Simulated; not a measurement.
How long does HSE06 take for TaO2?

The system is a crystal of composition TaO2. A run at the HSE06 level (3 atoms, 6×6×6 k mesh) finished in 67 s, on 1 thread of an Intel Xeon at 2.7 GHz. Every run below took under five minutes.

Cell: 3 atoms, space group Fm-3m, edges of 3.545 Å, angles of 60°, 10.50 Å³ per atom. Single points with forces and stress, run with an electronic-structure code. Hardware for each run: 1 thread of an Intel Xeon at 2.7 GHz.

Method  Basis        k mesh    Gap (eV)  Pressure (GPa)  Net moment (μB)  Wall time  Notes
PBE     PAW, 420 eV  14×14×14  none      −1.4            –                2.6 s      no spin polarisation
r²SCAN  PAW, 500 eV  14×14×14  none      −7.7            –                12 s       no spin polarisation; also fields on a grid
HSE06   PAW, 420 eV  6×6×6     none      −8.4            1.00             67 s       spin-polarised; also populations

No ratio to PBE is drawn for r²SCAN or HSE06, since the runs differ in settings.

The HSE06 run was launched with:
    dft run input.yaml --threads 1 --pin off --max-ram 2560MiB --backend cpu --events-out ev --progress --plain --runs-dir out

Each time is the wall time of a single run on a shared host, where other jobs can slow it. The times of the program are those of a development build of December 2026. Some runs may not have reached the lowest state. The results hold for the settings shown, and need not be converged.
